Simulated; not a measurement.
# How long does PBE0 take for CH3AlCl2S?

CH3AlCl2S has 8 atoms, and is taken here with a charge of +1 and with spin multiplicity 2. A run at the PBE0-D4/def2-TZVP level (197 basis functions) needed 6.0 s, on 4 threads of an Arm Neoverse V2, building on an earlier run. Every run below took under ten seconds.

Neighbour distances: Al–Cl 2.09 to 2.10 Å, Al–S 2.16 Å, C–S 1.84 Å, C–H 1.10 Å. Single points, computed with an electronic-structure code. Settings: def2-TZVP (197 functions); unrestricted; no search from other starts; started from an earlier run. Each run used 4 threads of an Arm Neoverse V2.
- PBE-D4: 7.5 s; energy −1600.10304 hartree
- r²SCAN-D4: 9.0 s; energy −1600.69901 hartree
- PBE0-D4: 6.0 s; energy −1600.23317 hartree

No ratio to PBE-D4 is drawn for r²SCAN-D4 or PBE0-D4, because of a start from an earlier run.

The PBE0-D4 run was launched with `dft run in.yaml --threads 4 --pin off --events-out ev --progress --plain --max-ram 3916MiB`.

Times are wall-clock times, each measured once on a host shared with other jobs, which makes it rough. The program was a development build of December 2026, and later builds may differ in speed. The results hold for the settings shown, and need not be converged.
